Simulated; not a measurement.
# GeSiPH6: results and run times by method

GeSiPH6 (SMILES [SiH3][Ge][PH3+]) has 9 atoms, and is taken here with a charge of +1 and with spin multiplicity 1. A run at the CCSD(T)/def2-TZVP level (158 basis functions) took 33 s, on 2 threads of an Arm Neoverse V1.

Neighbour distances: Ge–P 2.50 Å, Ge–Si 2.48 Å, P–H 1.38 to 1.39 Å, Si–H 1.47 Å. Single points, run with an electronic-structure code. Each run used 2 threads of an Arm Neoverse V1.

| Method | Basis | Energy (hartree) | Wall time | Notes |
| --- | --- | --- | --- | --- |
| r²SCAN-D4 | def2-SVP (98 functions) | −2710.62814 | 1.9 s | no search from other starts |
| HF | STO-3G (42 functions) | −2677.57395 | 0.18 s |  |

No ratio is drawn from the two times, since the runs differ in settings.

Another geometry was used too. Neighbour distances: Ge–P 2.51 Å, Ge–Si 2.49 Å, P–H 1.43 Å, Si–H 1.50 to 1.51 Å. Single point, run with an electronic-structure code. Settings: def2-TZVP (158 functions). CCSD(T) (19 frozen orbitals) took 33 s on 2 threads of an Arm Neoverse V1. Result: energy −2708.84395 hartree, correlation energy −0.56106 hartree.

The CCSD(T)/def2-TZVP run was launched with `dft run input.yaml --threads 2 --pin off --max-ram 4350MiB --events-out events.jsonl --progress --plain --runs-dir runs`.

Times are wall-clock times, each measured once on a host shared with other jobs, which makes it rough. The program was a development build of December 2026, and later builds may differ in speed. Unless noted, its times include a search for a lower state from other starts. Results belong to these settings; their convergence is not shown here.
